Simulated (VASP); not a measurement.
# What PBE and PBE0 cost for V2O

The system is a crystal of composition V2O. A run at the PBE0 level (3 atoms, 4×4×2 k mesh) needed 5.3 min in VASP, with 1 MPI rank on an Intel Xeon.

Cell: 3 atoms, space group C2/m, edges of 2.757, 2.757 and 4.576 Å, angles of 85.4°, 85.4° and 67.9°, 10.69 Å³ per atom. Single points with forces and stress, run with VASP 6.6.1. Settings: no spin polarisation.

| Method | Basis | k mesh | Gap (eV) | Pressure (GPa) | Largest force (eV/Å) | Wall time | Hardware |
| --- | --- | --- | --- | --- | --- | --- | --- |
| PBE | PAW (O, V_sv), 600 eV | 9×9×5 | none | 30.5 | 5.964 | 42 s | 1 MPI rank, AMD EPYC (Zen 5) |
| PBE0 | PAW (O, V_sv), 520 eV | 4×4×2 | none | 20.5 | 6.039 | 5.3 min | 1 MPI rank, Intel Xeon |

No cost ratio is given, since the runs differ in hardware and settings. The forces show that the atoms are well away from equilibrium. The time of PBE0 includes a first step with PBE, which took 5.8 s.

Each step of the PBE0 run was launched with `mpirun -np 1 vasp_std > vasp.out`.

Each time is the wall time of a single run on a host shared with other jobs, which makes it rough. The 4×4×2 mesh is coarse, and a denser one would cost more. Results belong to these settings; their convergence is not shown here.
